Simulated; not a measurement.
The cost of calculations on B2GeH4Cl2

B2GeH4Cl2 has 9 atoms, and is taken here as neutral and with spin multiplicity 1. A run at the r²SCAN-D4/def2-SVP level (116 basis functions) took 2.7 s, on 2 threads of an Intel Xeon Platinum 8488C (Sapphire Rapids). Every run below took under ten seconds.

Neighbour distances: Ge–Cl 2.34 to 2.40 Å, B–Ge 2.08 Å, B–Cl 1.84 to 1.87 Å, B–H 1.17 to 1.33 Å. Single points, run with an electronic-structure code. Each run used 2 threads of an Intel Xeon Platinum 8488C (Sapphire Rapids).

Method     Basis                     Energy (hartree)  HOMO–LUMO gap (eV)  Wall time  Notes
r²SCAN-D4  def2-SVP (116 functions)  −3048.83627       3.38                2.7 s      no search from other starts
HF         STO-3G (50 functions)     −3011.98993       –                   0.42 s

No cost ratio is given, since the runs differ in settings.

The r²SCAN-D4/def2-SVP run was launched with:
    dft run input.yaml --threads 2 --pin off --max-ram 4350MiB --events-out events.jsonl --progress --plain --runs-dir runs

Times are wall-clock times, each measured once on a host shared with other jobs, which makes it rough. The times of the program are those of a development build of December 2026. Unless noted, its times include a search for a lower state from other starts. Results belong to these settings; their convergence is not shown here.
